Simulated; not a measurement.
# CH6BGeNO: results and run times by method

CH6BGeNO (SMILES OC1N[B]1[GeH3]) has 11 atoms, and is taken here as neutral and with spin multiplicity 1. A run at the CCSD(T)/def2-TZVPP level (256 basis functions) finished in 3.7 min, on 4 threads of an Arm Neoverse V2. Every run below took under five minutes.

Neighbour distances include: B–Ge 2.04 Å, C–O 1.39 Å, C–N 1.44 Å, B–N 1.35 Å. Single points, computed with an electronic-structure code. Each run used 4 threads of an Arm Neoverse V2.

| Method | Basis | Energy (hartree) | Correlation energy (hartree) | HOMO–LUMO gap (eV) | Dipole (D) | Wall time | Notes |
| --- | --- | --- | --- | --- | --- | --- | --- |
| PBE-D4 | def2-TZVPP (256 functions) | −2273.04361 | – | 4.18 | 1.35 | 2.4 s | also forces |
| r²SCAN-D4 | def2-TZVPP (256 functions) | −2273.47427 | – | 4.65 | 1.36 | 4.4 s | also forces |
| PBE0-D4 | def2-TZVPP (256 functions) | −2273.10905 | – | 6.42 | – | 2.8 s |  |
| ωB97M-V | def2-TZVPP (256 functions) | −2273.39540 | – | 10.57 | 1.42 | 11 s | also forces |
| ωB97X-V | def2-TZVPP (256 functions) | −2273.34092 | – | 10.89 | – | 7.5 s |  |
| B2PLYP | def2-TZVPP (256 functions) | −2273.06464 | – | – | – | 5.5 s | 13 frozen orbitals |
| MP2 | def2-QZVPP (497 functions) | −2272.09713 | −1.28417 | – | – | 23 s | 13 frozen orbitals |
| CCSD(T) | def2-TZVPP (256 functions) | −2271.80106 | −1.03909 | – | – | 3.7 min | 13 frozen orbitals |

On like hardware and at like settings, r²SCAN-D4/def2-TZVPP took about 1.9 times as long as PBE-D4/def2-TZVPP, and ωB97M-V/def2-TZVPP about 4.7 times. No ratio to PBE-D4/def2-TZVPP is drawn for the other higher levels, since the runs differ in settings.

The CCSD(T)/def2-TZVPP run was launched with `dft run in.yaml --threads 4 --pin off --events-out ev --progress --plain --max-ram 10444MiB`.

Times are wall-clock times, each measured once on a shared host, where other jobs can slow it. The program was a development build of December 2026, and later builds may differ in speed. Unless noted, its times include a search for a lower state from other starts. The results hold for the settings shown, and need not be converged.
